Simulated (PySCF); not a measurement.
# KN2H6: results and run times by method

KN2H6 has 9 atoms, and is taken here with a charge of +1 and with spin multiplicity 1. An NMR calculation at the PBE0/pcSseg-2 level (206 basis functions) finished in 16 s in PySCF, on 1 thread of an Arm Neoverse V1.

Neighbour distances: K–N 2.81 Å, N–H 1.02 Å. TDDFT calculation with polarisability, computed with PySCF 2.14.0 (with in-house routines). Settings: def2-SVPD (115 functions); density fitting. CAM-B3LYP (6 singlets and 2 triplets) took 6.7 s on 1 thread of an Arm Neoverse V1. Result: lowest singlet excitation 7.24 eV, HOMO–LUMO gap 10.22 eV.

The geometry is the same as above. NMR calculation with field gradients, computed with PySCF 2.14.0 (with in-house routines). Settings: pcSseg-2 (206 functions); density fitting. PBE0 took 16 s on 1 thread of an Arm Neoverse V1. Result: mean H shielding 30.67 ppm, HOMO–LUMO gap 8.19 eV.

Times are wall-clock times, each measured once on a shared host, where other jobs can slow it. Results belong to these settings; their convergence is not shown here.
